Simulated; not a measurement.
# Timings for LuLaN2: PBE, HSE06 and more

The system is a crystal of composition LuLaN2. A run at the HSE06 level (4 atoms, 6×6×6 k mesh) took 4.5 min, on 2 threads of an Arm Neoverse V2. Every run below took under five minutes.

Cell: 4 atoms, space group R-3m, edges of 6.190 Å, angles of 33.2°, 15.82 Å³ per atom. Single points with forces, stress and bands on a path, computed with an electronic-structure code. Settings: no spin polarisation. Hardware for each run: 2 threads of an Arm Neoverse V2.

| Method | Basis | k mesh | Gap (eV) | Pressure (GPa) | Largest force (eV/Å) | Wall time |
| --- | --- | --- | --- | --- | --- | --- |
| PBE | PAW, 420 eV | 8×8×8 | 0.10 | 1.4 | 0.062 | 5.9 s |
| r²SCAN | PAW, 500 eV | 8×8×8 | 0.40 | 0.0 | 0.000 | 9.8 s |
| HSE06 | PAW, 420 eV | 6×6×6 | 0.86 | 0.2 | 0.269 | 4.5 min |

No ratio to PBE is drawn for r²SCAN or HSE06, since the runs differ in settings.

Starting cell: 4 atoms, space group R-3m, edges of 6.205 Å, angles of 33.2°, 15.98 Å³ per atom. Relaxation of cell and atoms, computed with an electronic-structure code. Further output: fields on a grid. Settings: plane waves to 500 eV with PAW; an 8×8×8 k mesh; no spin polarisation. r²SCAN took 58 s on 2 threads of an Arm Neoverse V2. Result: relaxed volume 15.82 Å³/atom, gap 0.40 eV.

The HSE06 run was launched with `dft run input.yaml --threads 2 --pin off --max-ram 2211MiB --backend cpu --events-out ev --progress --plain --runs-dir out`.

Times are wall-clock times, each measured once on a shared host, where other jobs can slow it. The program was a development build of December 2026, and later builds may differ in speed. Gaps are read on the k mesh, which can miss the band edges. The results hold for the settings shown, and need not be converged.
